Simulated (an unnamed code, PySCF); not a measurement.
Si4PNH12: results and run times by method

Si4PNH12 (SMILES [SiH3]P[SiH2]N([SiH3])[SiH3]) has 18 atoms, and is taken here as neutral and with spin multiplicity 1. A run at the CCSD(T)/def2-SVP level (164 basis functions) finished in 25 s in the unnamed code, on 4 threads of an Arm Neoverse V2.

Neighbour distances: Si–P 2.27 Å, Si–N 1.76 Å, P–H 1.43 Å, Si–H 1.49 Å. Single points, run with the unnamed code. Each run used 4 threads of an Arm Neoverse V2.

Method   Basis                       Energy (hartree)  Correlation energy (hartree)  Wall time  Notes
MP2      def2-TZVPP (409 functions)  −1558.94334       −0.87844                      12 s       26 frozen orbitals
CCSD(T)  def2-SVP (164 functions)    −1558.28694       −0.82336                      25 s       26 frozen orbitals

No cost ratio is given, since the runs differ in settings.

Another geometry was used too. Neighbour distances: Si–P 2.22 Å, Si–N 1.73 to 1.75 Å, P–H 1.38 Å, Si–H 1.46 to 1.47 Å. NMR calculation, run with PySCF 2.14.0 (with in-house routines). Settings: pcSseg-1 (197 functions); density fitting; ωB97X-D. Result: mean H shielding 27.57 ppm, HOMO–LUMO gap 10.39 eV.

Another geometry was used too. Neighbour distances: Si–P 2.23 Å, Si–N 1.74 Å, P–H 1.38 Å, Si–H 1.46 to 1.47 Å. Single point, run with the unnamed code. Settings: def2-SVP (164 functions); no search from other starts. r²SCAN-D4 took 2.6 s on 4 threads of an Arm Neoverse V2. Result: energy −1560.67172 hartree.

The CCSD(T)/def2-SVP run was launched with:
    dft run input.yaml --threads 4 --pin off --max-ram 7830MiB --events-out events.jsonl --progress --plain --runs-dir runs

Each time is the wall time of a single run on a shared host, where other jobs can slow it. The times of the unnamed code are those of a development build of December 2026. Unless noted, its times include a search for a lower state from other starts. The results hold for the settings shown, and need not be converged.
